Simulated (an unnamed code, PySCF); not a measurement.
# Timings for NOCl: HF, CCSD(T) and more

NOCl has 3 atoms, and is taken here with a charge of −1 and with spin multiplicity 2. A run at the CCSD(T)/ma-def2-TZVP level (111 basis functions) finished in 4.8 min in PySCF, on 1 thread of an Arm Neoverse V1. Every run below took under five minutes.

Neighbour distances: N–Cl 1.98 Å, N–O 1.13 Å. Single points, computed with PySCF 2.14.0 (with in-house routines). Settings: ma-def2-TZVP (111 functions); unrestricted. Hardware for each run: 1 thread of an Arm Neoverse V1.

| Method | Energy (hartree) | Correlation energy (hartree) | Wall time | Notes |
| --- | --- | --- | --- | --- |
| HF | −588.81978 | – | 0.67 s | density fitting |
| B3LYP-D3(BJ) | −590.23178 | – | 2.6 s | density fitting |
| MP2 | −589.43086 | −0.61093 | 4.2 s | 7 frozen orbitals |
| CCSD(T) | −589.47663 | −0.65670 | 4.8 min | 7 frozen orbitals |

On like hardware and at like settings, CCSD(T) took about 69 times as long as MP2. The highest filled level lies above zero in at least one run, where the extra charge is then held only by the finite basis. MP2 gives 93 % of the correlation energy of CCSD(T).

Another geometry was used too. Neighbour distances: N–Cl 1.94 Å, N–O 1.13 Å. Single points, computed with the unnamed code. Settings: 3-21G (31 functions); unrestricted. Hardware for each run: 1 thread of an Arm Neoverse V1.

| Method | Energy (hartree) | Correlation energy (hartree) | Notes |
| --- | --- | --- | --- |
| MP2 | −586.04752 | −0.25617 | 7 frozen orbitals |
| CCSD(T) | −586.06297 | −0.27162 | 7 frozen orbitals |
| CCSDT(Q) | −586.06414 | −0.27279 | 7 frozen orbitals |

No ratio to MP2 is drawn for CCSD(T) or CCSDT(Q), because of searches for a lower state. CCSDT(Q) lies 1.17 millihartree below CCSD(T).

The CCSDT(Q)/3-21G run was launched with `dft run input.yaml --threads 1 --pin off --max-ram 3480MiB --events-out events.jsonl --progress --plain --runs-dir runs`.

Each time is the wall time of a single run on a shared host, where other jobs can slow it. The results hold for the settings shown, and need not be converged.
